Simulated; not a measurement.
# How long does CCSD(T) take for BNH2S?

BNH2S (SMILES B1NS1) has 5 atoms, and is taken here as neutral and with spin multiplicity 1. A run at the CCSD(T)/def2-TZVPP level (132 basis functions) took 14 s, on 1 thread of an Arm Neoverse V1. Every run below took under a minute.

Neighbour distances include: N–S 1.82 Å, B–S 1.76 Å, B–N 1.38 Å, N–H 1.00 Å. Single points, computed with an electronic-structure code. Each run used 1 thread of an Arm Neoverse V1.
- r²SCAN-D4 (def2-SVP, 56 functions; no search from other starts): 1.2 s; energy −478.70972 hartree
- HF (STO-3G, 21 functions): 0.10 s; energy −472.41243 hartree

No cost ratio is given, since the runs differ in settings.

Another geometry was used too. Neighbour distances include: N–S 1.90 Å, B–S 1.79 Å, B–N 1.40 Å, N–H 1.02 Å. Single point, run with an electronic-structure code. Settings: def2-TZVPP (132 functions). CCSD(T) (7 frozen orbitals) took 14 s on 1 thread of an Arm Neoverse V1. Result: energy −478.37066 hartree, correlation energy −0.52677 hartree.

The CCSD(T)/def2-TZVPP run was launched with `dft run input.yaml --threads 1 --pin off --max-ram 2610MiB --events-out events.jsonl --progress --plain --runs-dir runs`.

Each time is the wall time of a single run on a shared host, where other jobs can slow it. The program was a development build of December 2026, and later builds may differ in speed. Unless noted, its times include a search for a lower state from other starts. Results belong to these settings; their convergence is not shown here.
